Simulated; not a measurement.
What r²SCAN0 and ωB97 cost for C8H16

C8H16 has 24 atoms, and is taken here with a charge of −1 and with spin multiplicity 2. A run at the ωB97/x2c-TZVPPall level (472 basis functions) took 20 s, on one NVIDIA H100 GPU and 4 threads of an AMD EPYC 7R13 (Zen 3). Every run below took under a minute.

Neighbour distances: C–C 1.52 to 1.53 Å, C–H 1.09 to 1.10 Å. Single points with forces, run with an electronic-structure code. Settings: unrestricted. Each one ran with one NVIDIA H100 GPU and 4 threads of an AMD EPYC 7R13 (Zen 3).

Method      Basis                         Energy (hartree)  Wall time
r²SCAN0-D4  pcseg-2 (464 functions)       −314.33642        32 s
ωB97        x2c-TZVPPall (472 functions)  −314.57825        20 s

No cost ratio is given, since the runs differ in settings.

The ωB97/x2c-TZVPPall run was launched with:
    dft run in.yaml --threads 4 --pin off --events-out ev --progress --plain --max-ram 66560MiB --backend cuda --devices 0, --max-vram 37GiB

Times are wall-clock times, each measured once on a host shared with other jobs, which makes it rough. Other jobs may have used the GPU too. The times of the program are those of a development build of December 2026. Unless noted, its times include a search for a lower state from other starts. The results hold for the settings shown, and need not be converged.
